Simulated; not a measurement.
How long does HSE06 take for Ga36N36H?

The system is a supercell of composition Ga36N36H with a charge of +1 per cell. A run at the HSE06 level (73 atoms, 1×1×1 shifted k mesh) finished in 23 s, on one NVIDIA H100 GPU and 4 threads of an AMD EPYC 7R13 (Zen 3), building on an earlier run. Every run below took under a minute.

Cell: 73 atoms, edges of 9.656, 9.656 and 10.487 Å, angles of 90°, 90° and 120°, 11.60 Å³ per atom. Single points with forces, computed with an electronic-structure code. Settings: no spin polarisation. Hardware for each run: one NVIDIA H100 GPU and 4 threads of an AMD EPYC 7R13 (Zen 3).

Method  Basis                         k mesh         Gap (eV)  Largest force (eV/Å)  Wall time  Notes
PBE     PAW (an earlier set), 420 eV  2×2×2 shifted  2.69      0.179                 7.8 s      started from an earlier run; also populations and analysis of states
r²SCAN  PAW (an earlier set), 500 eV  2×2×2 shifted  3.08      0.485                 6.1 s
HSE06   PAW (an earlier set), 420 eV  1×1×1 shifted  4.77      0.383                 23 s       started from an earlier run; also populations and analysis of states

No ratio to PBE is drawn for r²SCAN or HSE06, since the runs differ in settings.

Times are wall-clock times, each measured once on a shared host, where other jobs can slow it. Other jobs may have used the GPU too. The program was a development build of December 2026, and later builds may differ in speed. Gaps lie between the cell's highest filled and lowest empty level on the k mesh. The 1×1×1 mesh is coarse, and a denser one would cost more. The results hold for the settings shown, and need not be converged.
